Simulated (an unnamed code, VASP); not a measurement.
# The cost of calculations on Mn

The system is a periodic cell of composition Mn. A run at the HSE06 level (1 atom, 1×1×1 k mesh) took 16 s in the unnamed code, on 4 threads of an Intel Xeon Platinum 8488C (Sapphire Rapids).

Cell: 1 atom, edges of 14.000, 14.400 and 14.800 Å, angles of 90°. Single points, computed with the unnamed code. Settings: a 1×1×1 k mesh; spin-polarised; symmetry off.

| Method | Basis | Gap (eV) | Net moment (μB) | Wall time | Hardware | Notes |
| --- | --- | --- | --- | --- | --- | --- |
| PBE | PAW (another set), 420 eV | 0.69 | 5.00 | 13 s | 4 threads, Arm Neoverse V2 | also fields on a grid |
| r²SCAN | PAW (another set), 500 eV | 1.80 | 5.00 | 24 min | 4 threads, Arm Neoverse N1 |  |
| HSE06 | PAW (another set), 420 eV | 3.21 | 5.00 | 16 s | 4 threads, Intel Xeon Platinum 8488C (Sapphire Rapids) |  |
| r²SCAN0 | PAW (another set), 500 eV | 4.44 | 5.00 | 3.9 min | 4 threads, Arm Neoverse N1 |  |
| r²SCANh | PAW (another set), 500 eV | 2.98 | 5.00 | 3.6 min | 4 threads, Arm Neoverse N1 |  |

No ratio to PBE is drawn for the higher levels, since the runs differ in hardware and settings. From PBE to HSE06 the gap goes from 0.69 to 3.21 eV.

The cell is the same as above. Single points with populations, computed with VASP 6.6.1. Settings: a 1×1×1 k mesh; spin-polarised; symmetry off.

| Method | Basis | Gap (eV) | Net moment (μB) | Hardware | Notes |
| --- | --- | --- | --- | --- | --- |
| PBE | PAW (Mn_pv), 400 eV | 0.63 | 5.00 | 1 MPI rank, Intel Xeon (Emerald Rapids) | also fields on a grid |
| r²SCAN | PAW (Mn_pv), 440 eV | 1.80 | 5.00 | 1 MPI rank, Intel Xeon |  |
| r²SCANh | PAW (Mn_pv), 440 eV | 3.00 | 5.00 | 1 MPI rank, Intel Xeon |  |

The HSE06 run was launched with `dft run input.yaml --threads 4 --pin off --max-ram 10240MiB --backend cpu --events-out ev --progress --plain --runs-dir out`.

Times are wall-clock times, each measured once on a shared host, where other jobs can slow it. The times of the unnamed code are those of a development build of December 2026. With spin, its times can include a search for a lower state. Gaps lie between the cell's highest filled and lowest empty level on the k mesh. Results belong to these settings; their convergence is not shown here.
